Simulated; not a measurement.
# Sn3F5: results and run times by method

Sn3F5 has 8 atoms, and is taken here with a charge of +1 and with spin multiplicity 1. A run at the B2PLYP/def2-TZVP level (305 basis functions) took 12 s, on 4 threads of an Intel Xeon Platinum 8375C (Ice Lake), building on an earlier run. Every run below took under a minute.

Neighbour distances: Sn–Sn 3.14 to 3.42 Å, Sn–F 2.13 to 2.24 Å. Single points, run with an electronic-structure code. Settings: def2-TZVP (305 functions); no search from other starts; core potential. Each one ran with 4 threads of an Intel Xeon Platinum 8375C (Ice Lake).
- PBE-D4 (started from an earlier run): 3.2 s; energy −1141.94296 hartree, HOMO–LUMO gap 1.93 eV
- PBE0-D4: 6.5 s; energy −1141.92735 hartree, HOMO–LUMO gap 3.55 eV
- B2PLYP (17 frozen orbitals; started from an earlier run): 12 s; energy −1141.51073 hartree

No ratio to PBE-D4 is drawn for PBE0-D4 or B2PLYP, because of different settings or a start from an earlier run.

The starting geometry is the same as above. Geometry optimisation, run with an electronic-structure code. Settings: def2-SVP (148 functions); no search from other starts; core potential. r²SCAN-D4 took 17 s on 4 threads of an Intel Xeon Platinum 8375C (Ice Lake). Result: energy −1141.86069 hartree, HOMO–LUMO gap 5.33 eV.

The B2PLYP/def2-TZVP run was launched with `dft run in.yaml --threads 4 --pin off --events-out ev --progress --plain --max-ram 6963MiB`.

Each time is the wall time of a single run on a shared host, where other jobs can slow it. The times of the program are those of a development build of December 2026. Results belong to these settings; their convergence is not shown here.
